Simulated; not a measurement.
# B4NH5 at 3 levels of theory: results, times and hardware

B4NH5 has 10 atoms, and is taken here as neutral and with spin multiplicity 3, which need not be its ground state. A run at the PBE0-D4/def2-TZVP level (185 basis functions) finished in 15 s, on 4 threads of an Arm Neoverse V1. Every run below took under a minute.

Neighbour distances: B–N 1.51 Å, B–B 1.66 to 1.85 Å, N–H 1.01 Å, B–H 1.19 to 1.20 Å. Single points, run with an electronic-structure code. Settings: def2-TZVP (185 functions); unrestricted; no search from other starts. Each run used 4 threads of an Arm Neoverse V1.

| Method | Energy (hartree) | Wall time | Notes |
| --- | --- | --- | --- |
| PBE-D4 | −156.83079 | 6.5 s | started from an earlier run |
| r²SCAN-D4 | −156.96409 | 12 s | started from an earlier run |
| PBE0-D4 | −156.85785 | 15 s |  |

No ratio to PBE-D4 is drawn for r²SCAN-D4 or PBE0-D4, because of different settings or a start from an earlier run.

The PBE0-D4 run was launched with `dft run in.yaml --threads 4 --pin off --events-out ev --progress --plain --max-ram 3916MiB`.

Times are wall-clock times, each measured once on a host shared with other jobs, which makes it rough. The program was a development build of December 2026, and later builds may differ in speed. The results hold for the settings shown, and need not be converged.
